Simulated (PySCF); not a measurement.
# The cost of calculations on C8H4F2O2

C8H4F2O2 (SMILES O=C(F)c1ccc(C(=O)F)cc1) has 16 atoms, and is taken here as neutral and with spin multiplicity 1. An NMR calculation at the PBE0/pcSseg-1 level (224 basis functions) needed 35 s in PySCF, on 1 thread of an Arm Neoverse V2. Every run below took under a minute.

Neighbour distances: C–F 1.34 Å, C–O 1.19 Å, C–C 1.39 to 1.48 Å, C–H 1.09 Å. NMR calculations, run with PySCF 2.14.0 (with in-house routines). Settings: pcSseg-1 (224 functions); density fitting; continuum solvent, chloroform. Each one ran with 1 thread of an Arm Neoverse V2.

| Method | Mean C shielding (ppm) | Mean H shielding (ppm) | HOMO–LUMO gap (eV) | Wall time |
| --- | --- | --- | --- | --- |
| PBE0 | 40.2 | 22.68 | 5.43 | 35 s |
| WP04 | 27.5 | 23.26 | 4.35 | 36 s |
| ωB97X-D | 39.2 | 22.77 | 8.87 | 48 s |

Times are wall-clock times, each measured once on a host shared with other jobs, which makes it rough. Results belong to these settings; their convergence is not shown here.
